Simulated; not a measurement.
# Timings for B2HF: PBE, CCSD(T) and more

B2HF has 4 atoms, and is taken here with a charge of +1 and with spin multiplicity 4, which need not be its ground state. A run at the CCSD(T)/def2-QZVPP level (201 basis functions) took 41 s, on 4 threads of an Arm Neoverse V2. Every run below took under five minutes.

Neighbour distances: B–F 1.33 Å, B–B 1.63 Å, B–H 1.21 Å. Single points, run with an electronic-structure code.

| Method | Basis | Energy (hartree) | Correlation energy (hartree) | Wall time | Hardware | Notes |
| --- | --- | --- | --- | --- | --- | --- |
| BLYP | cc-pVDZ (47 functions) | −149.56062 | – | 8.5 s | 1 thread, Intel Xeon at 2.5 GHz | unrestricted |
| PBE | cc-pVDZ (47 functions) | −149.41044 | – | 6.5 s | 1 thread, Intel Xeon at 2.5 GHz | unrestricted |
| r²SCAN | cc-pVDZ (47 functions) | −149.51779 | – | 5.5 s | 1 thread, Intel Xeon at 2.5 GHz | unrestricted |
| HF | cc-pVDZ (47 functions) | −148.88444 | – | 5.5 s | 1 thread, Intel Xeon at 2.5 GHz | unrestricted |
| B3LYP | cc-pVDZ (47 functions) | −149.58596 | – | 6.0 s | 1 thread, Intel Xeon at 2.5 GHz | unrestricted |
| PBE0 | cc-pVDZ (47 functions) | −149.41401 | – | 7.0 s | 1 thread, Intel Xeon at 2.5 GHz | unrestricted |
| ωB97M-V | cc-pVDZ (47 functions) | −149.52178 | – | 15 s | 1 thread, Intel Xeon at 2.5 GHz | unrestricted |
| B2PLYP | cc-pVDZ (47 functions) | −149.44749 | – | 12 s | 1 thread, Intel Xeon at 2.5 GHz | 3 frozen orbitals; unrestricted |
| MP2 | cc-pVDZ (47 functions) | −149.16943 | −0.29304 | 15 s | 1 thread, Intel Xeon at 2.5 GHz | 3 frozen orbitals; restricted open-shell; also forces |
| RPA@PBE | cc-pVDZ (47 functions) | −149.35411 | −0.50334 | 12 s | 1 thread, Intel Xeon at 2.5 GHz | 3 frozen orbitals; unrestricted |
| CCSD(T) | cc-pVDZ (47 functions) | −149.19930 | −0.31485 | 28 s | 1 thread, Intel Xeon at 2.5 GHz | 3 frozen orbitals; unrestricted |
| CCSD(T) | def2-TZVPP (107 functions) | −149.33661 | −0.39513 | 23 s | 1 × NVIDIA H100 + 2 threads, AMD EPYC 7R13 (Zen 3) | 3 frozen orbitals; unrestricted |
| CCSD(T) | def2-QZVPP (201 functions) | −149.37267 | −0.42444 | 41 s | 4 threads, Arm Neoverse V2 | 3 frozen orbitals; unrestricted |
| CCSDT(Q) | cc-pVDZ (47 functions) | −149.20155 | −0.31711 | 3.0 min | 1 thread, Intel Xeon at 2.5 GHz | 3 frozen orbitals; unrestricted |

No ratio to PBE/cc-pVDZ is drawn for the higher levels, because of different hardware or settings or searches for a lower state. CCSDT(Q)/cc-pVDZ lies 2.25 millihartree below CCSD(T)/cc-pVDZ. A busy host probably lengthened several of these runs.

The CCSD(T)/def2-QZVPP run was launched with `dft run in.yaml --threads 4 --pin off --events-out ev --progress --plain --max-ram 9574MiB`.

Each time is the wall time of a single run on a shared host, where other jobs can slow it. Other jobs may have used the GPU too. The times of the program are those of a development build of December 2026. Unless noted, its times include a search for a lower state from other starts. Results belong to these settings; their convergence is not shown here.
